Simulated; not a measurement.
# Timings for C2H4Si: PBE, CCSD(T) and more

C2H4Si has 7 atoms, and is taken here as neutral and with spin multiplicity 1. A run at the CCSD(T)/def2-TZVPP level (160 basis functions) took 16 s, on 2 threads of an Arm Neoverse V1. Every run below took under a minute.

Neighbour distances: Si–C 1.69 Å, C–H 1.08 Å. Single points, computed with an electronic-structure code. Settings: def2-TZVPP (160 functions). Hardware for each run: 2 threads of an Arm Neoverse V1.

| Method | Energy (hartree) | Correlation energy (hartree) | HOMO–LUMO gap (eV) | Wall time | Notes |
| --- | --- | --- | --- | --- | --- |
| PBE-D4 | −367.77510 | – | – | 1.4 s |  |
| r²SCAN-D4 | −367.94987 | – | – | 3.0 s |  |
| B3LYP-D4 | −368.05935 | – | – | 1.8 s |  |
| PBE0-D4 | −367.80587 | – | 6.02 | 1.8 s |  |
| ωB97M-V | −367.96260 | – | – | 5.5 s |  |
| CCSD(T) | −367.40074 | −0.50047 | – | 16 s | 7 frozen orbitals |

With matching settings and hardware, r²SCAN-D4 took about 2.2 times as long as PBE-D4, ωB97M-V about 4.1 times and CCSD(T) about 12 times.

The CCSD(T) run was launched with `dft run in.yaml --threads 2 --pin off --events-out ev --progress --plain --max-ram 4352MiB`.

Each time is the wall time of a single run on a host shared with other jobs, which makes it rough. The times of the program are those of a development build of December 2026. Unless noted, its times include a search for a lower state from other starts. The results hold for the settings shown, and need not be converged.
